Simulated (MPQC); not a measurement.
The cost of calculations on InH3S

InH3S (SMILES [SH][InH2]) has 5 atoms, and is taken here as neutral and with spin multiplicity 1. A run at the MP2/STO-3G level (39 basis functions) needed 3.0 s in MPQC, on 1 thread of an Arm Neoverse V2, building on an earlier run. Every run below took under a minute.

Neighbour distances: In–S 2.40 Å, In–H 1.72 Å, S–H 1.33 Å. Single points, computed with MPQC 2.3.1. Settings: started from an earlier run. Each run used 1 thread of an Arm Neoverse V2.

Method  Basis                     Energy (hartree)  Correlation energy (hartree)  Wall time  Notes
HF      jorge-DZP (87 functions)  −6134.34989       –                             35 s       unrestricted; also forces
BHLYP   3-21G (52 functions)      −6115.59300       –                             11 s       unrestricted
MP2     STO-3G (39 functions)     −6077.86763       −0.05384                      3.0 s      23 frozen orbitals; also forces

No ratio to HF/jorge-DZP is drawn for BHLYP/3-21G or MP2/STO-3G, since the runs differ in settings.

The MP2/STO-3G run was launched with:
    mpqc input.in > input.out

Times are wall-clock times, each measured once on a host shared with other jobs, which makes it rough. Results belong to these settings; their convergence is not shown here.
